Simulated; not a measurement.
# Ga32As32N: results and run times by method

The system is a supercell of composition Ga32As32N with a charge of −1 per cell. A run at the r²SCAN level (65 atoms, 1×1×1 shifted k mesh) needed 18 s, on one NVIDIA H100 GPU and 4 threads of an AMD EPYC 7R13 (Zen 3). Every run below took under a minute.

Cell: 65 atoms, edges of 11.320 Å, angles of 90°, 22.32 Å³ per atom. Single point with forces, populations and analysis of states, computed with an electronic-structure code. Settings: plane waves to 500 eV with PAW; a 1×1×1 shifted k mesh; no spin polarisation; symmetry off. r²SCAN took 18 s on one NVIDIA H100 GPU and 4 threads of an AMD EPYC 7R13 (Zen 3). Result: no gap, largest force 0.188 eV/Å.

Starting cell: 65 atoms, edges of 11.320 Å, angles of 90°, 22.32 Å³ per atom. Its atoms' positions may differ from those above. Relaxation of the atoms, run with an electronic-structure code. Further output: populations and fields on a grid. Settings: plane waves to 420 eV with PAW; a 1×1×1 shifted k mesh; no spin polarisation; symmetry off. PBEsol took 32 s on one NVIDIA H100 GPU and 4 threads of an AMD EPYC 7R13 (Zen 3). Result: no gap.

The r²SCAN run was launched with `dft run in.yaml --threads 4 --pin off --max-ram 42750MiB --runs-dir r --events-out ev --progress --plain --backend cuda --devices 0, --max-vram 37GiB`.

Times are wall-clock times, each measured once on a host shared with other jobs, which makes it rough. Other jobs may have used the GPU too. The times of the program are those of a development build of December 2026. The 1×1×1 mesh is coarse, and a denser one would cost more. The results hold for the settings shown, and need not be converged.
